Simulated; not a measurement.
What PBE and r²SCAN cost for LaSc2P3

The system is a crystal of composition LaSc2P3. A run at the r²SCAN level (6 atoms, 10×10×10 k mesh) needed 41 s, on 2 threads of an Arm Neoverse V2. Every run below took under a minute.

Cell: 6 atoms, space group I4/mmm, edges of 8.785 Å, angles of 153.7°, 153.7° and 37.6°, 22.22 Å³ per atom. Single points with forces, stress and bands on a path, run with an electronic-structure code. Settings: a 10×10×10 k mesh; no spin polarisation. Each one ran with 2 threads of an Arm Neoverse V2.

Method  Basis        Gap (eV)  Pressure (GPa)  Largest force (eV/Å)  Wall time
PBE     PAW, 420 eV  none      −0.4            0.035                 19 s
r²SCAN  PAW, 500 eV  none      0.0             0.007                 41 s

No ratio is drawn from the two times, since the runs differ in settings.

The r²SCAN run was launched with:
    dft run input.yaml --threads 2 --pin off --max-ram 3686MiB --backend cpu --events-out ev --progress --plain --runs-dir out

Times are wall-clock times, each measured once on a shared host, where other jobs can slow it. The program was a development build of December 2026, and later builds may differ in speed. Results belong to these settings; their convergence is not shown here.
